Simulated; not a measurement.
# Timings for BiTe3: PBE, HSE06 and more

The system is a crystal of composition BiTe3. A run at the HSE06 level (4 atoms, 6×6×6 k mesh) took 4.8 min, on one NVIDIA H100 GPU and 2 threads of an AMD EPYC 7R13 (Zen 3). Every run below took under five minutes.

Cell: 4 atoms, space group R3m, edges of 8.658 Å, angles of 28.9°, 33.45 Å³ per atom. Single points with forces and stress, computed with an electronic-structure code. Settings: no spin polarisation.

| Method | Basis | k mesh | Gap (eV) | Pressure (GPa) | Largest force (eV/Å) | Wall time | Hardware | Notes |
| --- | --- | --- | --- | --- | --- | --- | --- | --- |
| PBE | PAW, 420 eV | 6×6×6 | none | −0.1 | 0.090 | 3.4 s | 4 threads, Arm Neoverse V2 |  |
| r²SCAN | PAW, 500 eV | 7×7×7 | none | −0.7 | 0.207 | 35 s | 2 threads, Intel Xeon at 2.5 GHz (Skylake/Cascade Lake) |  |
| HSE06 | PAW, 420 eV | 6×6×6 | none | −1.9 | 0.168 | 4.8 min | 1 × NVIDIA H100 + 2 threads, AMD EPYC 7R13 (Zen 3) | also bands on a path |
| PBE0 | PAW, 420 eV | 6×6×6 | none | −2.1 | 0.191 | 80 s | 1 × NVIDIA H100 + 2 threads, AMD EPYC 7R13 (Zen 3) |  |

No ratio to PBE is drawn for r²SCAN, HSE06 or PBE0, since the runs differ in hardware and settings.

The starting cell is the same as above. Relaxations at fixed volume, run with an electronic-structure code. Settings: no spin polarisation. Each one ran with 4 threads of an Arm Neoverse V1.

| Method | Basis | k mesh | Gap (eV) | Wall time |
| --- | --- | --- | --- | --- |
| PBE | PAW, 420 eV | 6×6×6 | none | 17 s |
| r²SCAN | PAW, 500 eV | 10×10×10 | none | 1.8 min |

No ratio is drawn from the two times, since the runs differ in settings.

The r²SCAN (relaxation) run was launched with `dft run input.yaml --threads 4 --pin off --max-ram 9216MiB --backend cpu --events-out ev --progress --plain --runs-dir out`.

Times are wall-clock times, each measured once on a shared host, where other jobs can slow it. Other jobs may have used the GPU too. The times of the program are those of a development build of December 2026. Results belong to these settings; their convergence is not shown here.
